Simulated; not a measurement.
# C8H14NiO6: results and run times by method

C8H14NiO6 has 29 atoms, and is taken here as neutral and with spin multiplicity 3, which need not be its ground state. A run at the RPA@PBE/def2-TZVP level (563 basis functions) finished in 9.0 s, on one NVIDIA H100 GPU and 2 threads of an AMD EPYC 7R13 (Zen 3), building on an earlier run. Every run below took under ten seconds.

Neighbour distances include: Ni–O 2.01 to 2.16 Å, C–O 1.27 to 1.43 Å, C–C 1.41 Å, O–H 0.98 Å. Single points, run with an electronic-structure code. Settings: unrestricted; no search from other starts. Each run used one NVIDIA H100 GPU and 2 threads of an AMD EPYC 7R13 (Zen 3).

| Method | Basis | Energy (hartree) | Correlation energy (hartree) | Dipole (D) | Wall time | Notes |
| --- | --- | --- | --- | --- | --- | --- |
| PBE-D4 | def2-TZVP (563 functions) | −2272.25041 | – | 1.52 | 5.5 s | density fitting; started from an earlier run; also forces |
| r²SCAN-D4 | def2-TZVP (563 functions) | −2272.94728 | – | – | 6.5 s | density fitting; started from an earlier run |
| HF | STO-3G (102 functions) | −2240.71496 | – | – | 3.1 s |  |
| B3LYP-D4 | def2-TZVP (563 functions) | −2273.43837 | – | – | 5.5 s | density fitting; started from an earlier run |
| PBE0-D4 | def2-TZVP (563 functions) | −2272.25819 | – | – | 5.0 s | density fitting; started from an earlier run |
| MP2 | def2-TZVP (563 functions) | −2270.75874 | −3.24164 | – | 8.0 s | 19 frozen orbitals; started from an earlier run |
| RPA@PBE | def2-TZVP (563 functions) | −2272.25723 | −5.06483 | – | 9.0 s | 19 frozen orbitals; started from an earlier run |

No ratio to PBE-D4/def2-TZVP is drawn for the higher levels, since the runs differ in settings. ⟨S²⟩ of the unrestricted determinant reaches 3.29, against 2.00 for a pure spin state.

The RPA@PBE/def2-TZVP run was launched with `dft run in.yaml --threads 2 --pin off --events-out ev --progress --plain --max-ram 22528MiB --backend cuda --devices 0, --max-vram 18GiB`.

Each time is the wall time of a single run on a host shared with other jobs, which makes it rough. Other jobs may have used the GPU too. The times of the program are those of a development build of December 2026. Results belong to these settings; their convergence is not shown here.
